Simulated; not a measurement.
# Timings for HfSn3S8: PBE, r²SCAN and more

The system is a crystal of composition HfSn3S8. A run at the r²SCAN level (12 atoms, 6×6×6 k mesh) took 33 s, on 4 threads of an AMD EPYC 9R45 (Zen 5).

Cell: 12 atoms, space group R-3m, edges of 7.428 Å, angles of 60.4°, 24.36 Å³ per atom. Single points with forces and stress, computed with an electronic-structure code. Settings: no spin polarisation. Hardware for each run: 4 threads of an AMD EPYC 9R45 (Zen 5).

| Method | Basis | k mesh | Gap (eV) | Pressure (GPa) | Largest force (eV/Å) | Wall time | Notes |
| --- | --- | --- | --- | --- | --- | --- | --- |
| LDA | PAW, 420 eV | 6×6×6 | 0.52 | −4.5 | 0.324 | 20 s | also bands on a path, DOS, populations and fields on a grid |
| PBE | PAW, 420 eV | 3×3×3 | 0.72 | 0.0 | 0.011 | 1.1 s |  |
| r²SCAN | PAW, 500 eV | 6×6×6 | 1.02 | −2.0 | 0.240 | 33 s | also bands on a path, DOS, populations and fields on a grid |

No ratio to PBE is drawn for r²SCAN, since the runs differ in settings.

The r²SCAN run was launched with `dft run input.yaml --threads 4 --pin off --max-ram 8192MiB --backend cpu --events-out ev --progress --plain --runs-dir out`.

Times are wall-clock times, each measured once on a shared host, where other jobs can slow it. The program was a development build of December 2026, and later builds may differ in speed. Gaps are read on the k mesh, which can miss the band edges. The results hold for the settings shown, and need not be converged.
